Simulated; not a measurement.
# Timings for Si4H8F: HF and r²SCAN

Si4H8F (SMILES F[SiH2][SiH2][SiH+][SiH3]) has 13 atoms, and is taken here with a charge of +1 and with spin multiplicity 1. A run at the r²SCAN-D4/def2-SVP level (126 basis functions) needed 3.3 s, on 2 threads of an Arm Neoverse V2. Every run below took under ten seconds.

Neighbour distances: Si–Si 2.35 to 2.37 Å, Si–F 1.63 Å, Si–H 1.45 to 1.48 Å. Single points, run with an electronic-structure code. Hardware for each run: 2 threads of an Arm Neoverse V2.
- r²SCAN-D4 (def2-SVP, 126 functions; no search from other starts): 3.3 s; energy −1261.75272 hartree, HOMO–LUMO gap 2.58 eV
- HF (STO-3G, 49 functions): 0.26 s; energy −1244.96821 hartree

No ratio is drawn from the two times, since the runs differ in settings.

The r²SCAN-D4/def2-SVP run was launched with `dft run input.yaml --threads 2 --pin off --max-ram 4350MiB --events-out events.jsonl --progress --plain --runs-dir runs`.

Times are wall-clock times, each measured once on a host shared with other jobs, which makes it rough. The program was a development build of December 2026, and later builds may differ in speed. Unless noted, its times include a search for a lower state from other starts. The results hold for the settings shown, and need not be converged.
